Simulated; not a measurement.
Timings for C15H12N2Se3: PBE, RPA@PBE and more

C15H12N2Se3 (SMILES CN(C)c1ccc(-c2ccc(-c3ccc(C#N)[se]3)[se]2)[se]1) has 32 atoms, and is taken here as neutral and with spin multiplicity 1. A run at the RPA@PBE/def2-SVP level (394 basis functions) finished in 21 s, on one NVIDIA H100 GPU and 2 threads of an AMD EPYC 7R13 (Zen 3), building on an earlier run. Every run below took under a minute.

Neighbour distances: C–Se 1.89 to 1.90 Å, C–N 1.17 to 1.45 Å, C–C 1.39 to 1.43 Å, C–H 1.09 to 1.11 Å. Single points, computed with an electronic-structure code. Settings: no search from other starts. Each run used one NVIDIA H100 GPU and 2 threads of an AMD EPYC 7R13 (Zen 3).

Method     Basis                      Energy (hartree)  Correlation energy (hartree)  HOMO–LUMO gap (eV)  Dipole (D)  Wall time  Notes
PBE-D4     def2-SVP (394 functions)   −7889.68720       –                             1.61                –           10 s       started from an earlier run
r²SCAN-D4  def2-TZVP (743 functions)  −7892.78060       –                             1.71                12.77       14 s       density fitting; started from an earlier run; also forces
HF         6-31G (258 functions)      −7881.98544       –                             7.32                –           16 s
B3LYP-D4   6-31G (258 functions)      −7891.83369       –                             2.63                –           13 s
PBE0-D4    def2-SVP (394 functions)   −7889.94622       –                             2.89                –           11 s       started from an earlier run
PBE-QIDH   def2-TZVP (743 functions)  −7890.43863       –                             –                   –           20 s       44 frozen orbitals; density fitting; started from an earlier run
MP2        def2-SVP (394 functions)   −7884.94749       −3.01772                      –                   –           16 s       44 frozen orbitals; started from an earlier run
RPA@PBE    def2-SVP (394 functions)   −7886.28139       −4.52847                      –                   –           21 s       44 frozen orbitals; started from an earlier run

No ratio to PBE-D4/def2-SVP is drawn for the higher levels, because of different settings or a start from an earlier run. A busy host probably lengthened several of these runs.

The RPA@PBE/def2-SVP run was launched with:
    dft run in.yaml --threads 2 --pin off --events-out ev --progress --plain --max-ram 32768MiB --backend cuda --devices 0, --max-vram 18GiB

Times are wall-clock times, each measured once on a host shared with other jobs, which makes it rough. Other jobs may have used the GPU too. The times of the program are those of a development build of December 2026. The results hold for the settings shown, and need not be converged.
